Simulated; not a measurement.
# How long does CCSD(T) take for BSiH3F2?

BSiH3F2 (SMILES B[SiH](F)F) has 7 atoms, and is taken here as neutral and with spin multiplicity 1. A run at the CCSD(T)/def2-TZVPP level (177 basis functions) needed 41 s, on 2 threads of an Arm Neoverse V1.

Neighbour distances: Si–F 1.59 Å, B–Si 2.01 Å, Si–H 1.49 Å, B–H 1.19 Å. Single points, computed with an electronic-structure code. Each one ran with 2 threads of an Arm Neoverse V1.

| Method | Basis | Energy (hartree) | Correlation energy (hartree) | HOMO–LUMO gap (eV) | Dipole (D) | Wall time | Notes |
| --- | --- | --- | --- | --- | --- | --- | --- |
| LDA | def2-TZVPP (177 functions) | −513.28238 | – | 3.05 | – | 1.0 s |  |
| revPBE-D4 | def2-TZVPP (177 functions) | −515.89413 | – | 3.36 | – | 1.6 s |  |
| B97M-V | def2-TZVPP (177 functions) | −515.89196 | – | 3.86 | – | 7.0 s |  |
| r²SCAN-D4 | def2-TZVPP (177 functions) | −515.90039 | – | 3.94 | 1.77 | 3.5 s | also forces |
| HSE06-D4 | def2-TZVPP (177 functions) | −515.65962 | – | 4.86 | – | 2.5 s |  |
| PBE0-D4 | def2-TZVPP (177 functions) | −515.67663 | – | 5.65 | – | 2.0 s |  |
| r²SCAN0-D4 | def2-TZVPP (177 functions) | −515.87113 | – | 6.05 | – | 4.0 s |  |
| PBE-QIDH | def2-TZVPP (177 functions) | −515.56609 | – | – | – | 4.0 s | 8 frozen orbitals |
| MP2 | def2-QZVPP (331 functions) | −515.25285 | −0.77656 | – | – | 12 s | 8 frozen orbitals |
| RPA@PBE | def2-TZVPP (177 functions) | −515.55319 | −1.14821 | – | – | 3.5 s | 8 frozen orbitals |
| CCSD(T) | def2-TZVPP (177 functions) | −515.21656 | −0.76077 | – | – | 41 s | 8 frozen orbitals |

With matching settings and hardware, PBE-QIDH/def2-TZVPP took about 4.0 times as long as LDA/def2-TZVPP, RPA@PBE/def2-TZVPP about 3.5 times and CCSD(T)/def2-TZVPP about 41 times. No ratio to LDA/def2-TZVPP is drawn for r²SCAN-D4/def2-TZVPP or MP2/def2-QZVPP, since the runs differ in settings.

The CCSD(T)/def2-TZVPP run was launched with `dft run in.yaml --threads 2 --pin off --events-out ev --progress --plain --max-ram 4352MiB`.

Times are wall-clock times, each measured once on a shared host, where other jobs can slow it. The program was a development build of December 2026, and later builds may differ in speed. Unless noted, its times include a search for a lower state from other starts. Results belong to these settings; their convergence is not shown here.
